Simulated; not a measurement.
The cost of calculations on GaSi3H9

GaSi3H9 has 13 atoms, and is taken here as neutral and with spin multiplicity 1. A run at the r²SCAN-D4/def2-SVP level (131 basis functions) took 2.7 s, on 2 threads of an Intel Xeon Platinum 8375C (Ice Lake).

Neighbour distances: Ga–Si 2.61 Å, Si–Si 2.35 Å, Si–H 1.46 to 1.50 Å. No bond of normal length joins GaSi2H4, SiH4 and H, which come within 2.18 Å. Single points, run with an electronic-structure code. Hardware for each run: 2 threads of an Intel Xeon Platinum 8375C (Ice Lake).

Method     Basis                     Energy (hartree)  HOMO–LUMO gap (eV)  Wall time  Notes
r²SCAN-D4  def2-SVP (131 functions)  −2798.01688       2.76                2.7 s      no search from other starts
HF         STO-3G (54 functions)     −2762.68747       –                   4.5 s

No ratio is drawn from the two times, since the runs differ in settings.

The r²SCAN-D4/def2-SVP run was launched with:
    dft run input.yaml --threads 2 --pin off --max-ram 4350MiB --events-out events.jsonl --progress --plain --runs-dir runs

Each time is the wall time of a single run on a host shared with other jobs, which makes it rough. The times of the program are those of a development build of December 2026. Unless noted, its times include a search for a lower state from other starts. The results hold for the settings shown, and need not be converged.
